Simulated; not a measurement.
# Be9O9 at 3 levels of theory: results, times and hardware

Be9O9 has 18 atoms, and is taken here as neutral and with spin multiplicity 3, which need not be its ground state. A run at the PBE0-D4/def2-TZVP level (450 basis functions) needed 3.2 min, on 4 threads of an Arm Neoverse V1. Every run below took under five minutes.

Neighbour distances: Be–O 1.43 Å. Single points, computed with an electronic-structure code. Settings: def2-TZVP (450 functions); unrestricted; no search from other starts. Each run used 4 threads of an Arm Neoverse V1.

| Method | Energy (hartree) | Wall time | Notes |
| --- | --- | --- | --- |
| PBE-D4 | −810.05404 | 78 s | started from an earlier run |
| r²SCAN-D4 | −810.62062 | 4.2 min | started from an earlier run |
| PBE0-D4 | −810.04145 | 3.2 min |  |

No ratio to PBE-D4 is drawn for r²SCAN-D4 or PBE0-D4, because of different settings or a start from an earlier run.

The PBE0-D4 run was launched with `dft run in.yaml --threads 4 --pin off --events-out ev --progress --plain --max-ram 6963MiB`.

Each time is the wall time of a single run on a host shared with other jobs, which makes it rough. The program was a development build of December 2026, and later builds may differ in speed. Results belong to these settings; their convergence is not shown here.
